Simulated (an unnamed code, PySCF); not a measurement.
CHBr: results and run times by method

CHBr has 3 atoms, and is taken here as neutral and with spin multiplicity 1. A run at the CCSDT(Q)/cc-pVTZ level (87 basis functions) needed 4.7 s in the unnamed code, on one NVIDIA H100 GPU and 2 threads of an AMD EPYC 7R13 (Zen 3).

Neighbour distances: C–Br 1.85 Å, C–H 1.11 Å. Single points, run with the unnamed code. Settings: cc-pVTZ (87 functions).

Method    Energy (hartree)  Correlation energy (hartree)  Wall time  Hardware                                            Notes
PBE       −2612.34474       –                             4.4 s      1 thread, AMD EPYC 7R13 (Zen 3)                     unrestricted
r²SCAN    −2612.74394       –                             12 s       1 thread, AMD EPYC 7R13 (Zen 3)                     unrestricted
HF        −2610.80566       –                             2.3 s      1 thread, AMD EPYC 7R13 (Zen 3)                     unrestricted
B3LYP     −2612.81401       –                             5.5 s      1 thread, AMD EPYC 7R13 (Zen 3)                     unrestricted
PBE0      −2612.43439       –                             4.6 s      1 thread, AMD EPYC 7R13 (Zen 3)                     unrestricted
ωB97M-V   −2612.61972       –                             16 s       1 thread, AMD EPYC 7R13 (Zen 3)                     unrestricted
B2PLYP    −2612.32727       –                             6.5 s      1 thread, AMD EPYC 7R13 (Zen 3)                     15 frozen orbitals; unrestricted
RPA@PBE   −2611.29015       −0.51929                      7.0 s      1 thread, AMD EPYC 7R13 (Zen 3)                     15 frozen orbitals; unrestricted
CCSD(T)   −2611.13811       −0.33242                      14 s       1 thread, AMD EPYC 7R13 (Zen 3)                     15 frozen orbitals; unrestricted
CCSDT(Q)  −2611.14182       −0.34775                      4.7 s      1 × NVIDIA H100 + 2 threads, AMD EPYC 7R13 (Zen 3)  15 frozen orbitals

No ratio to PBE is drawn for the higher levels, because of different hardware or settings or searches for a lower state. ⟨S²⟩ of the unrestricted determinant reaches 0.62, against 0.00 for a pure spin state. The T1 diagnostic reaches 0.077, so coupled cluster is less dependable here than usual.

Another geometry was used too. Neighbour distances: C–Br 1.79 Å, C–H 1.07 Å. Single points, computed with the unnamed code. Settings: STO-3G (24 functions). Each run used 1 thread of an Arm Neoverse V1.

Method   Energy (hartree)  Correlation energy (hartree)  Wall time  Notes
PBE      −2583.54607       –                             1.0 s
MP2      −2582.51433       −0.04656                      0.22 s     10 frozen orbitals
full CI  −2582.53972       –                             0.60 s     10 frozen orbitals

No ratio to PBE is drawn for MP2 or full CI, because of a very short run.

The geometry is the same as just above. Single points, run with PySCF 2.14.0. Settings: STO-3G (24 functions). Each run used 1 thread of an Arm Neoverse V1.

Method    Energy (hartree)  Correlation energy (hartree)  HOMO–LUMO gap (eV)  Dipole (D)  Notes
r²SCAN    −2584.10610       –                             0.48                1.78
B3LYP     −2584.02876       –                             2.33                1.78
B2PLYP    −2583.65240       –                             –                   –           10 frozen orbitals
MP2       −2582.51433       −0.04656                      –                   –           10 frozen orbitals
CISD      −2582.53447       −0.06669                      –                   –           10 frozen orbitals
CCSD(T)   −2582.53893       −0.07115                      –                   –           10 frozen orbitals
CCSDT(Q)  −2582.53971       −0.07193                      –                   –           10 frozen orbitals

CCSDT(Q) lies 0.78 millihartree below CCSD(T).

The CCSDT(Q)/cc-pVTZ run was launched with:
    dft run in.yaml --threads 2 --pin off --events-out ev --progress --plain --max-ram 24576MiB --backend cuda --devices 0, --max-vram 18GiB

Each time is the wall time of a single run on a shared host, where other jobs can slow it. Other jobs may have used the GPU too. The times of the unnamed code are those of a development build of December 2026. Unless noted, its times include a search for a lower state from other starts. The results hold for the settings shown, and need not be converged.
